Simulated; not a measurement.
# How long does CCSD(T) take for P2S2?

P2S2 has 4 atoms, and is taken here with a charge of −1 and with spin multiplicity 2. A run at the CCSD(T)/def2-TZVPD level (178 basis functions) needed 56 s, on 4 threads of an AMD EPYC 7R43 (Zen 3), building on an earlier run. Every run below took under a minute.

Neighbour distances: P–S 2.00 to 2.24 Å, P–P 2.21 Å. Single points, run with an electronic-structure code. Settings: unrestricted; no search from other starts. Hardware for each run: 4 threads of an AMD EPYC 7R43 (Zen 3).

| Method | Basis | Energy (hartree) | Correlation energy (hartree) | Wall time | Notes |
| --- | --- | --- | --- | --- | --- |
| PBE-D4 | def2-TZVPD (178 functions) | −1478.61632 | – | 2.1 s | started from an earlier run |
| r²SCAN-D4 | def2-TZVPD (178 functions) | −1479.14936 | – | 4.7 s | started from an earlier run; also forces |
| HF | 6-31G (52 functions) | −1476.36769 | – | 0.30 s |  |
| B3LYP-D4 | def2-TZVPD (178 functions) | −1479.32322 | – | 3.6 s | started from an earlier run |
| HSE06-D4 | def2-TZVPD (178 functions) | −1478.69497 | – | 3.5 s | started from an earlier run |
| PBE0-D4 | def2-TZVPD (178 functions) | −1478.72272 | – | 3.6 s | started from an earlier run |
| PBE-QIDH | def2-TZVPD (178 functions) | −1478.36116 | – | 4.0 s | 20 frozen orbitals; started from an earlier run |
| RPA@PBE | def2-TZVPD (178 functions) | −1477.64289 | −1.04345 | 3.0 s | 20 frozen orbitals; started from an earlier run |
| CCSD(T) | def2-TZVPD (178 functions) | −1477.36882 | −0.70616 | 56 s | 20 frozen orbitals; started from an earlier run |

No ratio to PBE-D4/def2-TZVPD is drawn for the higher levels, because of different settings or a start from an earlier run.

The CCSD(T)/def2-TZVPD run was launched with `dft run in.yaml --threads 4 --pin off --events-out ev --progress --plain --max-ram 3916MiB`.

Each time is the wall time of a single run on a shared host, where other jobs can slow it. The times of the program are those of a development build of December 2026. The results hold for the settings shown, and need not be converged.
